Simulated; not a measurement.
# Timings for ScIn3N2: PBE and r²SCAN

The system is a crystal of composition ScIn3N2. A run at the r²SCAN level (6 atoms, 12×12×12 k mesh) took 2.6 min, on 1 thread of an Intel Xeon 6975P-C (Granite Rapids). Every run below took under five minutes.

Cell: 6 atoms, space group R-3m, edges of 11.527 Å, angles of 16.4°, 17.71 Å³ per atom. Single points with forces, stress, bands on a path, DOS, Bader charges and populations, run with an electronic-structure code. Settings: a 12×12×12 k mesh; no spin polarisation. Hardware for each run: 1 thread of an Intel Xeon 6975P-C (Granite Rapids).
- PBE (plane waves to 420 eV with PAW; also fields on a grid): 96 s; no gap, pressure 0.0 GPa, largest force 0.002 eV/Å
- r²SCAN (plane waves to 500 eV with PAW): 2.6 min; no gap, pressure −2.5 GPa, largest force 0.210 eV/Å

No ratio is drawn from the two times, since the runs differ in settings.

The r²SCAN run was launched with `dft run input.yaml --threads 1 --pin off --max-ram 2560MiB --backend cpu --events-out ev --progress --plain --runs-dir out`.

Times are wall-clock times, each measured once on a shared host, where other jobs can slow it. The program was a development build of December 2026, and later builds may differ in speed. Results belong to these settings; their convergence is not shown here.
